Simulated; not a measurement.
# The cost of calculations on B4NH5

B4NH5 has 10 atoms, and is taken here with a charge of +1 and with spin multiplicity 2. A run at the PBE0-D4/def2-TZVP level (185 basis functions) finished in 7.0 s, on 4 threads of an Arm Neoverse V1, building on an earlier run.

Neighbour distances: B–N 1.51 Å, B–B 1.66 to 1.85 Å, N–H 1.01 Å, B–H 1.19 to 1.20 Å. Single points, computed with an electronic-structure code. Settings: def2-TZVP (185 functions); unrestricted; no search from other starts; started from an earlier run. Hardware for each run: 4 threads of an Arm Neoverse V1.

| Method | Energy (hartree) | Wall time |
| --- | --- | --- |
| PBE-D4 | −156.63675 | 6.0 s |
| r²SCAN-D4 | −156.77081 | 11 s |
| PBE0-D4 | −156.66603 | 7.0 s |

No ratio to PBE-D4 is drawn for r²SCAN-D4 or PBE0-D4, because of a start from an earlier run.

The PBE0-D4 run was launched with `dft run in.yaml --threads 4 --pin off --events-out ev --progress --plain --max-ram 3916MiB`.

Each time is the wall time of a single run on a shared host, where other jobs can slow it. The program was a development build of December 2026, and later builds may differ in speed. The results hold for the settings shown, and need not be converged.
